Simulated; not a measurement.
# Timings for C5H10FN: r²SCAN, CCSD(T) and more

C5H10FN (SMILES FCC1CCNC1) has 17 atoms, and is taken here as neutral and with spin multiplicity 1. A run at the CCSD(T)/def2-SVP level (148 basis functions) finished in 40 s, on 4 threads of an Arm Neoverse V1. Every run below took under a minute.

Neighbour distances include: C–F 1.39 Å, C–N 1.45 Å, C–C 1.51 to 1.55 Å, N–H 1.02 Å. Single points, computed with an electronic-structure code. Hardware for each run: 4 threads of an Arm Neoverse V1.
- MP2 (def2-TZVPP, 357 functions; 7 frozen orbitals): 9.9 s; energy −350.48119 hartree, correlation energy −1.31095 hartree
- CCSD(T) (def2-SVP, 148 functions; 7 frozen orbitals): 40 s; energy −349.92128 hartree, correlation energy −1.15124 hartree

No ratio is drawn from the two times, since the runs differ in settings.

Another geometry was used too. Neighbour distances include: C–F 1.37 Å, C–N 1.45 Å, C–C 1.52 to 1.54 Å, N–H 1.01 Å. Single point, run with an electronic-structure code. Settings: def2-SVP (148 functions); no search from other starts. r²SCAN-D4 took 2.0 s on 4 threads of an Arm Neoverse V1. Result: energy −350.67240 hartree.

The CCSD(T)/def2-SVP run was launched with `dft run input.yaml --threads 4 --pin off --max-ram 7830MiB --events-out events.jsonl --progress --plain --runs-dir runs`.

Each time is the wall time of a single run on a shared host, where other jobs can slow it. The program was a development build of December 2026, and later builds may differ in speed. Unless noted, its times include a search for a lower state from other starts. Results belong to these settings; their convergence is not shown here.
